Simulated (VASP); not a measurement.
# The cost of calculations on Y

The system is a crystal of composition Y. A run at the r²SCAN level (8 atoms, 4×4×4 k mesh) took 9.4 min in VASP, with 1 MPI rank on an Intel Xeon Platinum 8259CL (Cascade Lake). Every run below took under ten minutes.

Cell: 8 atoms, space group Pm-3n, edges of 6.481 Å, angles of 90°, 34.02 Å³ per atom. Single points, run with VASP 6.6.1. Settings: plane waves to 520 eV with PAW (Y_sv); a 4×4×4 k mesh; no spin polarisation.

| Method | Gap (eV) | Pressure (GPa) | Wall time | Hardware | Notes |
| --- | --- | --- | --- | --- | --- |
| PBE | none | −0.4 | 2.3 min | 1 MPI rank, Intel Xeon Platinum 8488C (Sapphire Rapids) |  |
| PBEsol | none | −2.3 | 4.9 min | 1 MPI rank, Intel Xeon |  |
| r²SCAN | none | 0.6 | 9.4 min | 1 MPI rank, Intel Xeon Platinum 8259CL (Cascade Lake) | also fields on a grid |

No ratio to PBE is drawn for r²SCAN, since the runs differ in hardware and settings. The time of r²SCAN includes a first step with PBE, which took 2.3 min.

Each step of the r²SCAN run was launched with `mpirun -np 1 vasp_std > vasp.out`.

Times are wall-clock times, each measured once on a shared host, where other jobs can slow it. The results hold for the settings shown, and need not be converged.
